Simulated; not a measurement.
# BSnSiH3 at 2 levels of theory: results, times and hardware

BSnSiH3 has 6 atoms, and is taken here as neutral and with spin multiplicity 1. A run at the CCSD(T)/def2-TZVPP level (165 basis functions) took 37 s, on 2 threads of an Arm Neoverse V1.

Neighbour distances include: Sn–Si 2.71 Å, B–Sn 2.22 Å, B–Si 1.85 Å, Si–H 1.49 to 1.57 Å. Single points, computed with an electronic-structure code. Settings: core potential. Each run used 2 threads of an Arm Neoverse V1.
- PBE0 (def2-TZVPD, 163 functions; also forces): 4.2 s; energy −530.24952 hartree, HOMO–LUMO gap 3.74 eV, dipole 1.09 D
- CCSD(T) (def2-TZVPP, 165 functions; 10 frozen orbitals): 37 s; energy −529.23784 hartree, correlation energy −0.58584 hartree

No ratio is drawn from the two times, since the runs differ in settings.

The CCSD(T)/def2-TZVPP run was launched with `dft run input.yaml --threads 2 --pin off --max-ram 4350MiB --events-out events.jsonl --progress --plain --runs-dir runs`.

Each time is the wall time of a single run on a host shared with other jobs, which makes it rough. The times of the program are those of a development build of December 2026. Unless noted, its times include a search for a lower state from other starts. The results hold for the settings shown, and need not be converged.
